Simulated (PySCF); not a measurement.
# What KT2 and PBE0 cost for C5H14Ge2O

C5H14Ge2O (SMILES [GeH3][O][GeH]1[CH2]CCC[CH2]1) has 22 atoms, and is taken here as neutral and with spin multiplicity 1. An NMR calculation at the PBE0/pcSseg-1 level (254 basis functions) took 2.1 min in PySCF, on 1 thread of an Arm Neoverse N1. Every run below took under five minutes.

Neighbour distances include: Ge–O 1.77 to 1.79 Å, Ge–C 1.96 Å, C–C 1.53 Å, Ge–H 1.54 to 1.55 Å. NMR calculations, run with PySCF 2.14.0 (with in-house routines). Settings: pcSseg-1 (254 functions); density fitting. Each run used 1 thread of an Arm Neoverse N1.

| Method | Mean C shielding (ppm) | Mean H shielding (ppm) | HOMO–LUMO gap (eV) | Wall time | Notes |
| --- | --- | --- | --- | --- | --- |
| KT2 | 155.1 | 28.51 | 5.23 | 2.4 min |  |
| PBE0 | 159.7 | 28.75 | 7.53 | 2.1 min | continuum solvent, chloroform |

No ratio is drawn from the two times, since the runs differ in settings.

Each time is the wall time of a single run on a host shared with other jobs, which makes it rough. Results belong to these settings; their convergence is not shown here.
